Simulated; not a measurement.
# The cost of calculations on CFSiSn

CFSiSn has 4 atoms, and is taken here with a charge of −1 and with spin multiplicity 1. A run at the r²SCAN-D4/def2-SVPD level (99 basis functions) needed 6.3 s, on 1 thread of an AMD EPYC (Zen 3). Every run below took under ten seconds.

Neighbour distances: Sn–Si 3.12 Å, Sn–F 2.43 Å, Sn–C 2.08 Å, Si–C 1.75 Å. Single points, run with an electronic-structure code. Hardware for each run: 1 thread of an AMD EPYC (Zen 3).
- r²SCAN-D4 (def2-SVPD, 99 functions; no search from other starts; core potential): 6.3 s; energy −641.52837 hartree, HOMO–LUMO gap 2.15 eV
- HF (STO-3G, 46 functions): 3.9 s; energy −6383.91370 hartree

No cost ratio is given, since the runs differ in settings.

The r²SCAN-D4/def2-SVPD run was launched with `dft run input.yaml --threads 1 --pin off --max-ram 2610MiB --events-out events.jsonl --progress --plain --runs-dir runs`.

Times are wall-clock times, each measured once on a host shared with other jobs, which makes it rough. The times of the program are those of a development build of December 2026. Unless noted, its times include a search for a lower state from other starts. Results belong to these settings; their convergence is not shown here.
